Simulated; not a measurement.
# The cost of calculations on BH2O2

BH2O2 has 5 atoms, and is taken here with a charge of +1 and with spin multiplicity 1. A run at the CCSD(T)/def2-TZVPP level (121 basis functions) needed 4.0 s, on 2 threads of an Arm Neoverse V2. Every run below took under ten seconds.

Neighbour distances: B–O 1.19 to 1.40 Å, O–H 0.98 Å. Single points, run with an electronic-structure code. Settings: def2-TZVPP (121 functions). Each run used 2 threads of an Arm Neoverse V2.

| Method | Energy (hartree) | Correlation energy (hartree) | HOMO–LUMO gap (eV) | Wall time | Notes |
| --- | --- | --- | --- | --- | --- |
| PBE-D4 | −176.09002 | – | – | 0.60 s |  |
| r²SCAN-D4 | −176.19277 | – | – | 1.2 s |  |
| B3LYP-D4 | −176.29217 | – | – | 0.70 s |  |
| PBE0-D4 | −176.08776 | – | 8.56 | 0.65 s |  |
| ωB97M-V | −176.23296 | – | – | 2.1 s |  |
| CCSD(T) | −175.96526 | −0.58418 | – | 4.0 s | 3 frozen orbitals |

At the same numerical settings on the same kind of machine, ωB97M-V took about 1.8 times as long as r²SCAN-D4, and CCSD(T) about 3.3 times. No ratio to r²SCAN-D4 is drawn for B3LYP-D4 or PBE0-D4, because of a very short run.

The CCSD(T) run was launched with `dft run in.yaml --threads 2 --pin off --events-out ev --progress --plain --max-ram 4352MiB`.

Each time is the wall time of a single run on a host shared with other jobs, which makes it rough. The program was a development build of December 2026, and later builds may differ in speed. Unless noted, its times include a search for a lower state from other starts. The results hold for the settings shown, and need not be converged.
